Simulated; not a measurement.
# Timings for Al14GeN16: PBE, HSE06 and more

The system is a supercell of composition Al14GeN16. A run at the HSE06 level (31 atoms, 1×1×1 shifted k mesh) needed 11 s, on 8 threads of an Arm Neoverse V2, building on an earlier run. Every run below took under a minute.

Cell: 31 atoms, edges of 6.260, 6.260 and 10.035 Å, angles of 90°, 90° and 120°, 10.98 Å³ per atom. Single points with forces, run with an electronic-structure code. Settings: a 1×1×1 shifted k mesh; no spin polarisation. Each run used 8 threads of an Arm Neoverse V2.

| Method | Basis | Gap (eV) | Largest force (eV/Å) | Wall time | Notes |
| --- | --- | --- | --- | --- | --- |
| PBE | PAW (an earlier set), 550 eV | 2.47 | 0.016 | 2.0 s |  |
| r²SCAN | PAW (an earlier set), 500 eV | 2.81 | 0.434 | 2.9 s |  |
| HSE06 | PAW (an earlier set), 420 eV | 3.85 | 0.506 | 11 s | started from an earlier run; also populations and analysis of states |

No ratio to PBE is drawn for r²SCAN or HSE06, since the runs differ in settings. At one k point in this cell, the results of HSE06 may be off.

The HSE06 run was launched with `dft run input.yaml --threads 8 --pin off --max-ram 19783MiB --backend cpu --events-out ev --progress --plain --runs-dir out`.

Each time is the wall time of a single run on a shared host, where other jobs can slow it. The program was a development build of December 2026, and later builds may differ in speed. Gaps lie between the cell's highest filled and lowest empty level on the k mesh. The 1×1×1 mesh is coarse, and a denser one would cost more. The results hold for the settings shown, and need not be converged.
